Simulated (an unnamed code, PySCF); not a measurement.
# How long does CCSD(T) take for C4H5BF2?

C4H5BF2 (SMILES FB(F)C1=CCC1) has 12 atoms, and is taken here as neutral and with spin multiplicity 1. A run at the CCSD(T)/def2-SVP level (123 basis functions) needed 27 s in the unnamed code, on 2 threads of an Intel Xeon at 2.7 GHz.

Neighbour distances: B–F 1.32 Å, C–C 1.35 to 1.56 Å, B–C 1.54 Å, C–H 1.09 to 1.10 Å. NMR calculations, computed with PySCF 2.14.0 (with in-house routines). Settings: pcSseg-1 (144 functions); density fitting. Each one ran with 1 thread of an Arm Neoverse V2.

| Method | Mean C shielding (ppm) | Mean H shielding (ppm) | HOMO–LUMO gap (eV) |
| --- | --- | --- | --- |
| BP86 | 81.6 | 27.57 | 4.43 |
| PBE | 81.9 | 27.50 | 4.42 |
| B97-2 | 87.2 | 27.71 | 6.18 |
| WP04 | 73.6 | 28.04 | 5.45 |
| mPW1PW91 | 85.1 | 27.65 | 6.47 |

Another geometry was used too. Neighbour distances: B–F 1.33 Å, C–C 1.36 to 1.57 Å, B–C 1.54 Å, C–H 1.09 to 1.10 Å. Single points, computed with the unnamed code. Hardware for each run: 2 threads of an Intel Xeon at 2.7 GHz.

| Method | Basis | Energy (hartree) | Correlation energy (hartree) | Wall time | Notes |
| --- | --- | --- | --- | --- | --- |
| MP2 | def2-TZVPP (287 functions) | −379.41534 | −1.23084 | 14 s | 7 frozen orbitals |
| CCSD(T) | def2-SVP (123 functions) | −378.78833 | −1.05051 | 27 s | 7 frozen orbitals |

No cost ratio is given, since the runs differ in settings.

Another geometry was used too. Neighbour distances: B–F 1.32 Å, C–C 1.35 to 1.55 Å, B–C 1.54 Å, C–H 1.08 to 1.09 Å. Single point, computed with the unnamed code. Settings: def2-SVP (123 functions); no search from other starts. r²SCAN-D4 took 1.8 s on 2 threads of an Intel Xeon at 2.7 GHz. Result: energy −379.56586 hartree.

The CCSD(T)/def2-SVP run was launched with `dft run input.yaml --threads 2 --pin off --max-ram 4350MiB --events-out events.jsonl --progress --plain --runs-dir runs`.

Each time is the wall time of a single run on a shared host, where other jobs can slow it. The times of the unnamed code are those of a development build of December 2026. Unless noted, its times include a search for a lower state from other starts. Results belong to these settings; their convergence is not shown here.
